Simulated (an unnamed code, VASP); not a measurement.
# Si47C47S at 3 levels of theory: results, times and hardware

The system is a supercell of composition Si47C47S with a charge of +2 per cell. A run at the HSE06 level (95 atoms, 1×1×1 shifted k mesh) finished in VASP, with 8 MPI ranks on an Intel Xeon 6975P-C (Granite Rapids).

Cell: 95 atoms, edges of 10.718, 10.718 and 10.129 Å, angles of 90°, 90° and 120°, 10.61 Å³ per atom. Single points with forces, computed with the unnamed code. Settings: a 1×1×1 shifted k mesh; spin-polarised; total moment held. Hardware for each run: 8 threads of an Arm Neoverse V1.
- PBE (plane waves to 420 eV with PAW (an earlier set); started from an earlier run): 13 s; gap 0.15 eV, largest force 0.011 eV/Å, net moment 2.00 μB
- r²SCAN (plane waves to 500 eV with PAW (an earlier set)): 60 s; gap 0.22 eV, largest force 0.321 eV/Å, net moment 2.00 μB

No cost ratio is given, since the runs differ in settings.

The cell is the same as above. Single point with forces, stress, populations and field gradients, run with VASP 6.6.1. Settings: plane waves to 520 eV with PAW (C, S, Si); a 1×1×1 shifted k mesh; spin-polarised; symmetry off; total moment held; HSE06 (PRECFOCK = Fast) with 8 MPI ranks on an Intel Xeon 6975P-C (Granite Rapids). Result: largest force 0.385 eV/Å, net moment 2.00 μB.

HSE06 includes a first step with PBE.

Each step of the HSE06 run was launched with `mpirun -np 8 vasp_std > vasp.out`.

Times are wall-clock times, each measured once on a host shared with other jobs, which makes it rough. The unnamed code was a development build of December 2026, and later builds may differ in speed. With spin, its times can include a search for a lower state. Gaps lie between the cell's highest filled and lowest empty level on the k mesh. The results hold for the settings shown, and need not be converged.
